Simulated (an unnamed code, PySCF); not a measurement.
# How long does CCSD(T) take for C7H4?

C7H4 (SMILES C#CC#CC#CC) has 11 atoms, and is taken here as neutral and with spin multiplicity 1. A run at the CCSD(T)/def2-SVP level (118 basis functions) finished in 20 s in the unnamed code, on 2 threads of an Intel Xeon at 2.7 GHz. Every run below took under a minute.

Neighbour distances: C–C 1.22 to 1.45 Å, C–H 1.07 to 1.10 Å. Single points, run with the unnamed code. Each one ran with 2 threads of an Intel Xeon at 2.7 GHz.
- PBE0 (def2-SVPD, 172 functions; also forces): 4.5 s; energy −268.44507 hartree, HOMO–LUMO gap 5.38 eV, dipole 1.73 D
- MP2 (def2-TZVPP, 273 functions; 7 frozen orbitals): 11 s; energy −268.38628 hartree, correlation energy −1.06980 hartree
- CCSD(T) (def2-SVP, 118 functions; 7 frozen orbitals): 20 s; energy −267.98393 hartree, correlation energy −0.96316 hartree

No ratio to PBE0/def2-SVPD is drawn for MP2/def2-TZVPP or CCSD(T)/def2-SVP, since the runs differ in settings.

Another geometry was used too. Neighbour distances: C–C 1.21 to 1.44 Å, C–H 1.05 to 1.09 Å. NMR calculation, run with PySCF 2.14.0 (with in-house routines). Settings: pcSseg-0 (71 functions); density fitting; BLYP. Result: mean C shielding 125.6 ppm, mean H shielding 31.33 ppm, HOMO–LUMO gap 3.82 eV.

Neighbour distances: C–C 1.21 to 1.44 Å, C–H 1.05 to 1.09 Å. Single point, run with the unnamed code. Settings: def2-SVP (118 functions); no search from other starts. r²SCAN-D4 took 2.2 s on 2 threads of an Intel Xeon at 2.7 GHz. Result: energy −268.60315 hartree.

The CCSD(T)/def2-SVP run was launched with `dft run input.yaml --threads 2 --pin off --max-ram 4350MiB --events-out events.jsonl --progress --plain --runs-dir runs`.

Each time is the wall time of a single run on a host shared with other jobs, which makes it rough. The times of the unnamed code are those of a development build of December 2026. Unless noted, its times include a search for a lower state from other starts. Results belong to these settings; their convergence is not shown here.
